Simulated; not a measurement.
# Timings for C2H8GaNO2: PBE0-DH and B2PLYP

C2H8GaNO2 (SMILES C[N](C)[Ga]([OH])[OH]) has 14 atoms, and is taken here as neutral and with spin multiplicity 3, which need not be its ground state. A run at the B2PLYP/def2-TZVPD level (317 basis functions) finished in 2.8 min, on 4 threads of an Arm Neoverse V1. Every run below took under five minutes.

Neighbour distances include: Ga–O 1.78 Å, Ga–N 1.81 Å, C–N 1.44 Å, O–H 0.96 Å. Single point with forces, computed with an electronic-structure code. Settings: def2-TZVPD (317 functions); unrestricted. B2PLYP (14 frozen orbitals) took 2.8 min on 4 threads of an Arm Neoverse V1. Result: energy −2210.53097 hartree.

Another geometry was used too. Neighbour distances: Ga–O 1.69 to 1.74 Å, Ga–N 1.87 Å, C–N 1.54 to 1.70 Å, C–H 0.80 to 1.28 Å. No bond of normal length joins C2H6GaNO2, H and H, which come within 1.30 Å. The geometry need not be a minimum. Single point, computed with an electronic-structure code. Settings: def2-mTZVP (165 functions); unrestricted. PBE0-DH (14 frozen orbitals) took 29 s on 4 threads of an Arm Neoverse V1. Result: energy −2209.95768 hartree.

The B2PLYP/def2-TZVPD run was launched with `dft run in.yaml --threads 4 --pin off --events-out ev --progress --plain --max-ram 11315MiB`.

Each time is the wall time of a single run on a shared host, where other jobs can slow it. The times of the program are those of a development build of December 2026. Unless noted, its times include a search for a lower state from other starts. The results hold for the settings shown, and need not be converged.
